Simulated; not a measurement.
# Mg24SiF47: results and run times by method

The system is a supercell of composition Mg24SiF47 with a charge of −1 per cell. A run at the HSE06 level (72 atoms, 1×1×1 shifted k mesh) needed 14 s, on one NVIDIA GB200 GPU and 8 threads of an Arm Neoverse V2.

Cell: 72 atoms, edges of 9.277, 9.277 and 9.187 Å, angles of 90°, 10.98 Å³ per atom. Single point with forces, populations and analysis of states, run with an electronic-structure code. Settings: plane waves to 420 eV with PAW; a 1×1×1 shifted k mesh; no spin polarisation; symmetry off. HSE06 took 14 s on one NVIDIA GB200 GPU and 8 threads of an Arm Neoverse V2. Result: gap 1.37 eV, largest force 0.125 eV/Å.

Starting cell: 72 atoms, edges of 9.277, 9.277 and 9.187 Å, angles of 90°, 10.98 Å³ per atom. Its atoms' positions may differ from those above. Relaxation of the atoms, computed with an electronic-structure code. Further output: populations. Settings: plane waves to 420 eV with PAW; a 1×1×1 shifted k mesh; no spin polarisation; symmetry off. PBEsol took 7.2 s on one NVIDIA GB200 GPU and 8 threads of an Arm Neoverse V2. Result: gap 0.27 eV.

The HSE06 run was launched with `dft run in.yaml --threads 8 --pin off --max-ram 118750MiB --runs-dir r --events-out ev --progress --plain --backend cuda --devices 0, --max-vram 170GiB`.

Each time is the wall time of a single run on a host shared with other jobs, which makes it rough. Other jobs may have used the GPU too. The program was a development build of December 2026, and later builds may differ in speed. Gaps lie between the cell's highest filled and lowest empty level on the k mesh. The results hold for the settings shown, and need not be converged.
